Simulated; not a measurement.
# What PBE and PBE0 cost for Cd10H28S10

Cd10H28S10 has 48 atoms, and is taken here as neutral and with spin multiplicity 3, which need not be its ground state. A run at the PBE0-D4/def2-TZVP level (938 basis functions) finished in 41 s, on one NVIDIA H100 GPU and 4 threads of an AMD EPYC 7R13 (Zen 3). Every run below took under a minute.

Neighbour distances: Cd–Cd 3.15 to 3.48 Å, Cd–S 2.46 to 3.09 Å, Cd–H 1.68 to 1.91 Å, S–H 1.35 to 1.43 Å. No bond of normal length joins Cd9H26S10 and CdH2, which come within 3.15 Å. Single points, computed with an electronic-structure code. Settings: def2-TZVP (938 functions); unrestricted; no search from other starts; density fitting; core potential. Each one ran with one NVIDIA H100 GPU and 4 threads of an AMD EPYC 7R13 (Zen 3).

| Method | Energy (hartree) | Wall time | Notes |
| --- | --- | --- | --- |
| PBE-D4 | −5674.86293 | 22 s | started from an earlier run |
| PBE0-D4 | −5675.08531 | 41 s |  |

No cost ratio is given, since the runs differ in settings.

The PBE0-D4 run was launched with `dft run in.yaml --threads 4 --pin off --events-out ev --progress --plain --max-ram 66560MiB --backend cuda --devices 0, --max-vram 37GiB`.

Each time is the wall time of a single run on a shared host, where other jobs can slow it. Other jobs may have used the GPU too. The program was a development build of December 2026, and later builds may differ in speed. The results hold for the settings shown, and need not be converged.
